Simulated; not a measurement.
# SbN at 2 levels of theory: results, times and hardware

The system is a crystal of composition SbN. A run at the PBE0 level (2 atoms, 6×6×6 k mesh) took 10 s, on 4 threads of an Intel Xeon Platinum 8259CL (Cascade Lake). Every run below took under a minute.

Cell: 2 atoms, space group Fm-3m, edges of 3.443 Å, angles of 60°, 14.43 Å³ per atom. Single points with forces and stress, run with an electronic-structure code. Settings: plane waves to 420 eV with PAW; a 6×6×6 k mesh; no spin polarisation.

| Method | Gap (eV) | Pressure (GPa) | Wall time | Hardware |
| --- | --- | --- | --- | --- |
| LDA | 0.88 | 2.0 | 0.64 s | 1 thread, Arm Neoverse V2 |
| PBE0 | 1.37 | 5.9 | 10 s | 4 threads, Intel Xeon Platinum 8259CL (Cascade Lake) |

No ratio is drawn from the two times, since the runs differ in hardware. The gap is 0.49 eV wider with PBE0 than with LDA.

The PBE0 run was launched with `dft run input.yaml --threads 4 --pin off --max-ram 10240MiB --backend cpu --events-out ev --progress --plain --runs-dir out`.

Each time is the wall time of a single run on a shared host, where other jobs can slow it. The program was a development build of December 2026, and later builds may differ in speed. Gaps are read on the k mesh, which can miss the band edges. Results belong to these settings; their convergence is not shown here.
